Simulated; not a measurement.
Cu16IBr15 at 2 levels of theory: results, times and hardware

The system is a periodic cell of composition Cu16IBr15. A run at the HSE06 level (64 atoms, 1×1×1 k mesh) needed 30 s, on one NVIDIA GB200 GPU and 8 threads of an Arm Neoverse V2. Every run below took under a minute.

Cell: 64 atoms, edges of 11.214 Å, angles of 90°, 22.04 Å³ per atom. Single point with forces, populations and analysis of states, run with an electronic-structure code. Settings: plane waves to 420 eV with PAW; a 1×1×1 k mesh; no spin polarisation. HSE06 took 30 s on one NVIDIA GB200 GPU and 8 threads of an Arm Neoverse V2. Result: gap 2.27 eV, largest force 0.066 eV/Å.

Starting cell: 64 atoms, space group P1, edges of 11.211 Å, angles of 90°, 22.02 Å³ per atom. Relaxation of the atoms and part of the cell, run with an electronic-structure code. Further output: populations. Settings: plane waves to 420 eV with PAW; a 1×1×1 shifted k mesh; no spin polarisation; symmetry off. PBEsol took 4.9 s on one NVIDIA GB200 GPU and 8 threads of an Arm Neoverse V2. Result: relaxed volume 22.04 Å³/atom, gap 1.39 eV.

The HSE06 run was launched with:
    dft run in.yaml --threads 8 --pin off --max-ram 118750MiB --runs-dir r --events-out ev --progress --plain --backend cuda --devices 0, --max-vram 170GiB

Times are wall-clock times, each measured once on a shared host, where other jobs can slow it. Other jobs may have used the GPU too. The program was a development build of December 2026, and later builds may differ in speed. Gaps are read on the k mesh, which can miss the band edges. Results belong to these settings; their convergence is not shown here.
